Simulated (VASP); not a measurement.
# How long does r²SCAN take for PdCS2?

The system is a slab of composition PdCS2. A run at the r²SCAN-D3(BJ) level (4 atoms, 9×9×1 k mesh) needed 17 min in VASP, with 1 MPI rank on an AMD EPYC (Zen 5).

Cell: 4 atoms, edges of 3.512, 3.512 and 18.016 Å, angles of 90°, 90° and 120°. Single points with forces, stress and populations, run with VASP 6.6.1. Settings: a 9×9×1 k mesh; spin-polarised. Hardware for each run: 1 MPI rank on an AMD EPYC (Zen 5).
- PBE-D3(BJ) (plane waves to 520 eV with PAW (C, Pd, S); also fields on a grid): 4.7 min; no gap, largest force 1.077 eV/Å, net moment 0.05 μB
- r²SCAN-D3(BJ) (plane waves to 580 eV with PAW (C, Pd, S)): 17 min; no gap, largest force 1.436 eV/Å, net moment 0.28 μB

No ratio is drawn from the two times, since the runs differ in settings. The forces show that the atoms are well away from equilibrium. The time of r²SCAN-D3(BJ) includes a first step with PBE, which took 4.5 min.

Each step of the r²SCAN-D3(BJ) run was launched with `mpirun -np 1 vasp_std > vasp.out`.

Each time is the wall time of a single run on a shared host, where other jobs can slow it. The results hold for the settings shown, and need not be converged.
